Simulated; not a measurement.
# BaNiF6: results and run times by method

The system is a crystal of composition BaNiF6. A run at the HSE06 level (8 atoms, 4×4×4 k mesh) took 71 s, on 4 threads of an Arm Neoverse V1. Every run below took under five minutes.

Cell: 8 atoms, space group R-3m, edges of 4.821 Å, angles of 98.7°, 13.46 Å³ per atom. Single points with forces and stress, run with an electronic-structure code. Settings: no spin polarisation.

| Method | Basis | k mesh | Gap (eV) | Pressure (GPa) | Largest force (eV/Å) | Wall time | Hardware | Notes |
| --- | --- | --- | --- | --- | --- | --- | --- | --- |
| PBE | PAW, 420 eV | 6×6×6 | 1.56 | 4.9 | 0.489 | 4.5 s | 4 threads, Arm Neoverse V1 | also bands on a path |
| r²SCAN | PAW, 500 eV | 4×4×4 | 2.20 | 0.0 | 0.000 | 7.9 s | 2 threads, Arm Neoverse V1 |  |
| HSE06 | PAW, 420 eV | 4×4×4 | 4.07 | 0.0 | 0.301 | 71 s | 4 threads, Arm Neoverse V1 | also bands on a path |
| PBE0 | PAW, 420 eV | 4×4×4 | 4.86 | −0.2 | 0.304 | 72 s | 4 threads, Arm Neoverse V1 | also bands on a path |

No ratio to PBE is drawn for r²SCAN, HSE06 or PBE0, since the runs differ in hardware or settings.

Starting cell: 8 atoms, space group R-3m, edges of 4.916 Å, angles of 99.1°, 14.22 Å³ per atom. Relaxation of cell and atoms, run with an electronic-structure code. Further output: fields on a grid. Settings: plane waves to 500 eV with PAW; a 6×6×6 k mesh; no spin polarisation. r²SCAN took 43 s on 4 threads of an Arm Neoverse V1. Result: relaxed volume 13.46 Å³/atom, gap 2.20 eV.

The HSE06 run was launched with `dft run input.yaml --threads 4 --pin off --max-ram 5529MiB --backend cpu --events-out ev --progress --plain --runs-dir out`.

Each time is the wall time of a single run on a host shared with other jobs, which makes it rough. The program was a development build of December 2026, and later builds may differ in speed. Gaps are read on the k mesh, which can miss the band edges. Results belong to these settings; their convergence is not shown here.
